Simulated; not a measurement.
# CH2F4OSn: results and run times by method

CH2F4OSn (SMILES [F][SnH2][O]C(F)(F)F) has 9 atoms, and is taken here as neutral and with spin multiplicity 1. A run at the CCSD(T)/def2-TZVPP level (264 basis functions) took 18 s, on one NVIDIA H100 GPU and 2 threads of an AMD EPYC 7R13 (Zen 3).

Neighbour distances include: Sn–F 1.91 Å, Sn–O 1.99 Å, C–F 1.33 to 1.35 Å, C–O 1.32 Å. Single points, computed with an electronic-structure code. Settings: core potential.

| Method | Basis | Energy (hartree) | Correlation energy (hartree) | HOMO–LUMO gap (eV) | Dipole (D) | Wall time | Hardware | Notes |
| --- | --- | --- | --- | --- | --- | --- | --- | --- |
| PBE-D4 | def2-TZVPP (264 functions) | −727.99914 | – | 6.11 | 3.81 | 4.3 s | 2 threads, AMD EPYC 7R13 (Zen 3) | also forces |
| r²SCAN-D4 | def2-TZVPP (264 functions) | −728.36306 | – | 6.88 | 3.94 | 8.0 s | 2 threads, AMD EPYC 7R13 (Zen 3) | also forces |
| B3LYP-D4 | def2-TZVPP (264 functions) | −728.57422 | – | 8.30 | 4.03 | 9.5 s | 2 threads, AMD EPYC 7R13 (Zen 3) | also forces |
| PBE0-D4 | def2-TZVPP (264 functions) | −728.00372 | – | 8.95 | – | 6.5 s | 2 threads, AMD EPYC 7R13 (Zen 3) |  |
| ωB97M-V | def2-TZVPP (264 functions) | −728.32489 | – | 12.99 | 4.06 | 20 s | 2 threads, AMD EPYC 7R13 (Zen 3) | also forces |
| B2PLYP | def2-TZVPP (264 functions) | −727.99695 | – | – | – | 12 s | 2 threads, AMD EPYC 7R13 (Zen 3) | 10 frozen orbitals |
| MP2 | def2-QZVPP (484 functions) | −727.36277 | −2.04305 | – | – | 11 s | 1 × NVIDIA H100 + 2 threads, AMD EPYC 7R13 (Zen 3) | 10 frozen orbitals |
| CCSD(T) | def2-TZVPP (264 functions) | −727.05255 | −1.75883 | – | – | 18 s | 1 × NVIDIA H100 + 2 threads, AMD EPYC 7R13 (Zen 3) | 10 frozen orbitals |

At the same numerical settings on the same kind of machine, r²SCAN-D4/def2-TZVPP took about 1.9 times as long as PBE-D4/def2-TZVPP, and ωB97M-V/def2-TZVPP about 4.6 times. No ratio to PBE-D4/def2-TZVPP is drawn for some of the others, since the runs differ in hardware or settings.

Neighbour distances at the start include: Sn–F 1.92 Å, Sn–O 2.03 Å, C–F 1.33 to 1.37 Å, C–O 1.28 Å. Geometry optimisation, run with an electronic-structure code. Settings: def2-TZVP (248 functions); core potential. PBE0-D4 took 2.4 min on one NVIDIA H100 GPU and 2 threads of an AMD EPYC 7R13 (Zen 3). Result: energy −728.00330 hartree, dipole 4.05 D.

The CCSD(T)/def2-TZVPP run was launched with `dft run in.yaml --threads 2 --pin off --events-out ev --progress --plain --max-ram 32768MiB --backend cuda --devices 0, --max-vram 18GiB`.

Times are wall-clock times, each measured once on a shared host, where other jobs can slow it. Other jobs may have used the GPU too. The program was a development build of December 2026, and later builds may differ in speed. Unless noted, its times include a search for a lower state from other starts. The results hold for the settings shown, and need not be converged.
